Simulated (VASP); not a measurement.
# The cost of calculations on Ge3P4

The system is a crystal of composition Ge3P4. A run at the HSE06 level (7 atoms, 4×4×4 k mesh) finished in 22 min in VASP, with 4 MPI ranks on an Intel Xeon Platinum 8488C (Sapphire Rapids).

Cell: 7 atoms, space group P-43m, edges of 5.258 Å, angles of 90°, 20.77 Å³ per atom. Single points with forces and stress, computed with VASP 6.6.1. Settings: plane waves to 520 eV with PAW (Ge_d, P); no spin polarisation.

| Method | k mesh | Gap (eV) | Pressure (GPa) | Largest force (eV/Å) | Wall time | Hardware | Notes |
| --- | --- | --- | --- | --- | --- | --- | --- |
| PBE | 4×4×4 | 0.26 | 0.1 | 0.025 | 29 s | 4 MPI ranks, Intel Xeon Platinum 8488C (Sapphire Rapids) | also fields on a grid |
| r²SCAN | 6×6×6 | 0.38 | −2.2 | 0.368 | 56 s | 4 MPI ranks, Intel Xeon 6975P-C (Granite Rapids) |  |
| HSE06 | 4×4×4 | 0.82 | −2.8 | 0.418 | 22 min | 4 MPI ranks, Intel Xeon Platinum 8488C (Sapphire Rapids) | PRECFOCK = Fast |

No ratio to PBE is drawn for r²SCAN or HSE06, since the runs differ in hardware or settings. The gap is 0.56 eV wider with HSE06 than with PBE. The time of HSE06 includes a first step with PBE, which took 20 s. A busy host probably lengthened the run of r²SCAN.

Each step of the HSE06 run was launched with `mpirun -np 4 vasp_std > vasp.out`.

Times are wall-clock times, each measured once on a host shared with other jobs, which makes it rough. Gaps are read on the k mesh, which can miss the band edges. The results hold for the settings shown, and need not be converged.
